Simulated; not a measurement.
# How long does CCSD(T) take for C5H5ClF2O?

C5H5ClF2O (SMILES O=C1CCC1C(F)(F)Cl) has 14 atoms, and is taken here as neutral and with spin multiplicity 1. A run at the CCSD(T)/def2-SVP level (155 basis functions) took 49 s, on 4 threads of an Arm Neoverse V2. Every run below took under a minute.

Neighbour distances include: C–Cl 1.81 Å, C–F 1.34 to 1.35 Å, C–O 1.19 Å, C–C 1.51 to 1.56 Å. Single points, computed with an electronic-structure code. Each run used 4 threads of an Arm Neoverse V2.

| Method | Basis | Energy (hartree) | Correlation energy (hartree) | Wall time | Notes |
| --- | --- | --- | --- | --- | --- |
| MP2 | def2-TZVPP (360 functions) | −927.38381 | −1.72243 | 11 s | 13 frozen orbitals |
| CCSD(T) | def2-SVP (155 functions) | −926.39363 | −1.44502 | 49 s | 13 frozen orbitals |

No ratio is drawn from the two times, since the runs differ in settings.

Another geometry was used too. Neighbour distances include: C–Cl 1.78 Å, C–F 1.35 Å, C–O 1.19 Å, C–C 1.51 to 1.55 Å. Single point, run with an electronic-structure code. Settings: def2-SVP (155 functions); no search from other starts. r²SCAN-D4 took 2.0 s on 4 threads of an Arm Neoverse V2. Result: energy −927.86983 hartree.

The CCSD(T)/def2-SVP run was launched with `dft run input.yaml --threads 4 --pin off --max-ram 7830MiB --events-out events.jsonl --progress --plain --runs-dir runs`.

Times are wall-clock times, each measured once on a shared host, where other jobs can slow it. The program was a development build of December 2026, and later builds may differ in speed. Unless noted, its times include a search for a lower state from other starts. Results belong to these settings; their convergence is not shown here.
